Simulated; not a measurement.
# The cost of calculations on CH2NaOZn

CH2NaOZn has 6 atoms, and is taken here as neutral and with spin multiplicity 2. A run at the r²SCAN-D4/def2-SVP level (84 basis functions) took 3.3 s, on 2 threads of an Arm Neoverse V2.

Neighbour distances include: Na–Zn 3.01 Å, Zn–O 2.01 Å, Na–O 2.89 Å, Na–C 2.48 Å. Single points, run with an electronic-structure code. Settings: unrestricted. Each one ran with 2 threads of an Arm Neoverse V2.

| Method | Basis | Energy (hartree) | Wall time | Notes |
| --- | --- | --- | --- | --- |
| r²SCAN-D4 | def2-SVP (84 functions) | −2055.64133 | 3.3 s | no search from other starts |
| HF | STO-3G (39 functions) | −2029.57042 | 4.8 s |  |

No cost ratio is given, since the runs differ in settings. ⟨S²⟩ of the unrestricted determinant reaches 1.77, against 0.75 for a pure spin state.

The r²SCAN-D4/def2-SVP run was launched with `dft run input.yaml --threads 2 --pin off --max-ram 4350MiB --events-out events.jsonl --progress --plain --runs-dir runs`.

Each time is the wall time of a single run on a shared host, where other jobs can slow it. The program was a development build of December 2026, and later builds may differ in speed. Unless noted, its times include a search for a lower state from other starts. The results hold for the settings shown, and need not be converged.
